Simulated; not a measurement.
# The cost of calculations on C2H4FGa

C2H4FGa (SMILES C[CH-][Ga+][F]) has 8 atoms, and is taken here as neutral and with spin multiplicity 3, which need not be its ground state. A run at the r²SCAN-D4/def2-SVP level (94 basis functions) finished in 2.8 s, on 2 threads of an Arm Neoverse V2. Every run below took under ten seconds.

Neighbour distances: Ga–F 1.81 Å, Ga–C 2.14 Å, C–C 1.47 Å, C–H 1.08 to 1.10 Å. Single points, computed with an electronic-structure code. Settings: unrestricted. Each one ran with 2 threads of an Arm Neoverse V2.

| Method | Basis | Energy (hartree) | Wall time | Notes |
| --- | --- | --- | --- | --- |
| r²SCAN-D4 | def2-SVP (94 functions) | −2102.78690 | 2.8 s | no search from other starts |
| HF | STO-3G (37 functions) | −2076.09559 | 2.0 s |  |

No cost ratio is given, since the runs differ in settings.

The r²SCAN-D4/def2-SVP run was launched with `dft run input.yaml --threads 2 --pin off --max-ram 4350MiB --events-out events.jsonl --progress --plain --runs-dir runs`.

Each time is the wall time of a single run on a host shared with other jobs, which makes it rough. The program was a development build of December 2026, and later builds may differ in speed. Unless noted, its times include a search for a lower state from other starts. Results belong to these settings; their convergence is not shown here.
